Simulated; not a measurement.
# The cost of calculations on CH5FGeOSi

CH5FGeOSi (SMILES FC1[O][GeH2][SiH2]1) has 10 atoms, and is taken here as neutral and with spin multiplicity 1. A run at the CCSD(T)/def2-TZVPP level (253 basis functions) took 3.6 min, on 4 threads of an Arm Neoverse V2. Every run below took under five minutes.

Neighbour distances include: Ge–Si 2.37 Å, Ge–O 1.84 Å, Si–C 1.94 Å, C–F 1.40 Å. Single points, run with an electronic-structure code. Each one ran with 4 threads of an Arm Neoverse V2.

| Method | Basis | Energy (hartree) | Correlation energy (hartree) | HOMO–LUMO gap (eV) | Dipole (D) | Wall time | Notes |
| --- | --- | --- | --- | --- | --- | --- | --- |
| PBE-D4 | def2-TZVPP (253 functions) | −2582.08116 | – | 4.88 | 2.36 | 2.5 s | also forces |
| r²SCAN-D4 | def2-TZVPP (253 functions) | −2582.62938 | – | 5.41 | 2.50 | 5.0 s | also forces |
| PBE0-D4 | def2-TZVPP (253 functions) | −2582.16350 | – | 7.10 | – | 3.1 s |  |
| ωB97M-V | def2-TZVPP (253 functions) | −2582.55676 | – | 11.06 | 2.74 | 12 s | also forces |
| ωB97X-V | def2-TZVPP (253 functions) | −2582.45881 | – | 11.47 | – | 8.0 s |  |
| B2PLYP | def2-TZVPP (253 functions) | −2582.13397 | – | – | – | 6.0 s | 17 frozen orbitals |
| MP2 | def2-QZVPP (480 functions) | −2580.87149 | −1.34986 | – | – | 22 s | 17 frozen orbitals |
| CCSD(T) | def2-TZVPP (253 functions) | −2580.55410 | −1.09290 | – | – | 3.6 min | 17 frozen orbitals |

On like hardware and at like settings, r²SCAN-D4/def2-TZVPP took about 2.0 times as long as PBE-D4/def2-TZVPP, and ωB97M-V/def2-TZVPP about 4.8 times. No ratio to PBE-D4/def2-TZVPP is drawn for the other higher levels, since the runs differ in settings.

Neighbour distances at the start include: Ge–Si 2.39 Å, Ge–O 1.88 Å, Si–C 1.96 Å, C–F 1.41 Å. Geometry optimisations, run with an electronic-structure code.

| Method | Basis | Energy (hartree) | Dipole (D) | Wall time | Hardware |
| --- | --- | --- | --- | --- | --- |
| r²SCAN-D4 | def2-SVP (117 functions) | −2582.00503 | 2.48 | 91 s | 1 thread, Arm Neoverse V1 |
| PBE0-D4 | def2-TZVP (208 functions) | −2582.16231 | 2.62 | 32 s | 4 threads, Arm Neoverse V2 |

No ratio is drawn from the two times, since the runs differ in hardware and settings.

The CCSD(T)/def2-TZVPP run was launched with `dft run in.yaml --threads 4 --pin off --events-out ev --progress --plain --max-ram 10444MiB`.

Times are wall-clock times, each measured once on a host shared with other jobs, which makes it rough. The times of the program are those of a development build of December 2026. Unless noted, its times include a search for a lower state from other starts. The results hold for the settings shown, and need not be converged.
